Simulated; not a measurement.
# LiAlGeNH7: results and run times by method

LiAlGeNH7 has 11 atoms, and is taken here as neutral and with spin multiplicity 1. A run at the r²SCAN-D4/def2-SVP level (108 basis functions) finished in 2.5 s, on 2 threads of an Arm Neoverse V1. Every run below took under ten seconds.

Neighbour distances include: Al–Ge 2.66 Å, Ge–N 2.01 Å, Al–N 1.98 Å, Li–Al 2.53 Å. Single points, computed with an electronic-structure code. Hardware for each run: 2 threads of an Arm Neoverse V1.

| Method | Basis | Energy (hartree) | Wall time | Notes |
| --- | --- | --- | --- | --- |
| r²SCAN-D4 | def2-SVP (108 functions) | −2385.45529 | 2.5 s | no search from other starts |
| HF | STO-3G (44 functions) | −2355.87262 | 0.22 s |  |

No ratio is drawn from the two times, since the runs differ in settings.

The r²SCAN-D4/def2-SVP run was launched with `dft run input.yaml --threads 2 --pin off --max-ram 4350MiB --events-out events.jsonl --progress --plain --runs-dir runs`.

Times are wall-clock times, each measured once on a shared host, where other jobs can slow it. The program was a development build of December 2026, and later builds may differ in speed. Unless noted, its times include a search for a lower state from other starts. Results belong to these settings; their convergence is not shown here.
